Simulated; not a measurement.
# How long does RPA@PBE take for CoH6O3F3?

CoH6O3F3 has 13 atoms, and is taken here with a charge of −1 and with spin multiplicity 4, which need not be its ground state. A run at the RPA@PBE/def2-SVPD level (220 basis functions) finished in 9.5 s, on 4 threads of an Intel Xeon 6975P-C (Granite Rapids), building on an earlier run. Every run below took under a minute.

Neighbour distances: Co–F 1.87 to 1.94 Å, Co–O 2.20 Å, O–H 0.97 to 1.00 Å. No bond of normal length joins CoH2OF3, H2O and H2O, which come within 1.77 Å. Single points, computed with an electronic-structure code. Settings: unrestricted; started from an earlier run. Each one ran with 4 threads of an Intel Xeon 6975P-C (Granite Rapids).

| Method | Basis | Energy (hartree) | Correlation energy (hartree) | Wall time | Notes |
| --- | --- | --- | --- | --- | --- |
| PBE-D4 | def2-SVP (145 functions) | −1910.44320 | – | 7.5 s |  |
| r²SCAN-D4 | def2-TZVPD (342 functions) | −1911.85699 | – | 25 s | no search from other starts |
| HSE06-D4 | def2-TZVPD (342 functions) | −1911.31427 | – | 31 s | no search from other starts |
| PBE0-D4 | def2-TZVPD (342 functions) | −1911.34312 | – | 33 s | no search from other starts |
| MP2 | def2-SVPD (220 functions) | −1909.10149 | −1.59520 | 11 s | 11 frozen orbitals; no search from other starts |
| RPA@PBE | def2-SVPD (220 functions) | −1909.76449 | −2.42319 | 9.5 s | 11 frozen orbitals; no search from other starts |

No ratio to PBE-D4/def2-SVP is drawn for the higher levels, since the runs differ in settings. The highest filled level lies above zero in at least one run, where the extra charge is then held only by the finite basis.

The RPA@PBE/def2-SVPD run was launched with `dft run in.yaml --threads 4 --pin off --events-out ev --progress --plain --max-ram 8704MiB`.

Each time is the wall time of a single run on a shared host, where other jobs can slow it. The times of the program are those of a development build of December 2026. Unless noted, its times include a search for a lower state from other starts. Results belong to these settings; their convergence is not shown here.
